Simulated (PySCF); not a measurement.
# The cost of calculations on C5H7NO

C5H7NO (SMILES COC=NC1C=C1) has 14 atoms, and is taken here as neutral and with spin multiplicity 1. An NMR calculation at the PBE0/aug-pcSseg-1 level (245 basis functions) took 33 s in PySCF, on 1 thread of an Arm Neoverse V1. Every run below took under a minute.

Neighbour distances: C–O 1.33 to 1.42 Å, C–N 1.26 to 1.41 Å, C–C 1.30 to 1.51 Å, C–H 1.06 to 1.10 Å. NMR calculations with field gradients, computed with PySCF 2.14.0 (with in-house routines). Settings: density fitting. Each one ran with 1 thread of an Arm Neoverse V1.

| Method | Basis | Mean C shielding (ppm) | Mean H shielding (ppm) | HOMO–LUMO gap (eV) | Wall time |
| --- | --- | --- | --- | --- | --- |
| CAM-B3LYP | pcSseg-1 (154 functions) | 85.9 | 26.42 | 9.23 | 20 s |
| HSE06 | 6-31G* (112 functions) | 106.5 | 27.23 | 6.14 | 21 s |
| PBE0 | aug-pcSseg-1 (245 functions) | 89.0 | 26.28 | 6.53 | 33 s |

No ratio to CAM-B3LYP/pcSseg-1 is drawn for HSE06/6-31G* or PBE0/aug-pcSseg-1, since the runs differ in settings.

Each time is the wall time of a single run on a shared host, where other jobs can slow it. Results belong to these settings; their convergence is not shown here.
